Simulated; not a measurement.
# SiSbH3 at 2 levels of theory: results, times and hardware

SiSbH3 (SMILES [SiH][SbH2]) has 5 atoms, and is taken here as neutral and with spin multiplicity 3, which need not be its ground state. A run at the r²SCAN-D4/def2-SVP level (59 basis functions) finished in 5.4 s, on 1 thread of an AMD EPYC (Zen 3). Every run below took under ten seconds.

Neighbour distances: Si–Sb 2.54 Å, Sb–H 1.71 to 1.72 Å, Si–H 1.49 Å. Single points, run with an electronic-structure code. Settings: unrestricted. Hardware for each run: 1 thread of an AMD EPYC (Zen 3).

| Method | Basis | Energy (hartree) | Wall time | Notes |
| --- | --- | --- | --- | --- |
| r²SCAN-D4 | def2-SVP (59 functions) | −531.42092 | 5.4 s | no search from other starts; core potential |
| HF | STO-3G (39 functions) | −6538.61830 | 1.6 s |  |

No cost ratio is given, since the runs differ in settings.

The r²SCAN-D4/def2-SVP run was launched with `dft run input.yaml --threads 1 --pin off --max-ram 2610MiB --events-out events.jsonl --progress --plain --runs-dir runs`.

Times are wall-clock times, each measured once on a shared host, where other jobs can slow it. The program was a development build of December 2026, and later builds may differ in speed. Unless noted, its times include a search for a lower state from other starts. The results hold for the settings shown, and need not be converged.
